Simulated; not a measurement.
Timings for LiGe128: PBEsol and r²SCAN

The system is a supercell of composition LiGe128 with a charge of +2 per cell. A run at the r²SCAN level (129 atoms, 1×1×1 shifted k mesh) needed 27 s, on one NVIDIA GB200 GPU and 8 threads of an Arm Neoverse V2. Every run below took under a minute.

Cell: 129 atoms, edges of 16.053 Å, angles of 60°, 22.68 Å³ per atom. Single point with forces, populations and analysis of states, run with an electronic-structure code. Settings: plane waves to 500 eV with PAW; a 1×1×1 shifted k mesh; spin-polarised; symmetry off. r²SCAN took 27 s on one NVIDIA GB200 GPU and 8 threads of an Arm Neoverse V2. Result: no gap, largest force 0.050 eV/Å.

Starting cell: 129 atoms, edges of 16.053 Å, angles of 60°, 22.68 Å³ per atom. Its atoms' positions may differ from those above. Relaxation of the atoms, computed with an electronic-structure code. Further output: populations. Settings: plane waves to 420 eV with PAW; a 1×1×1 shifted k mesh; spin-polarised; symmetry off. PBEsol took 15 s on one NVIDIA GB200 GPU and 8 threads of an Arm Neoverse V2. Result: no gap.

The r²SCAN run was launched with:
    dft run in.yaml --threads 8 --pin off --max-ram 118750MiB --runs-dir r --events-out ev --progress --plain --backend cuda --devices 0, --max-vram 170GiB

Each time is the wall time of a single run on a host shared with other jobs, which makes it rough. Other jobs may have used the GPU too. The program was a development build of December 2026, and later builds may differ in speed. With spin, its times can include a search for a lower state. The 1×1×1 mesh is coarse, and a denser one would cost more. Some runs may not have reached the lowest state. The results hold for the settings shown, and need not be converged.
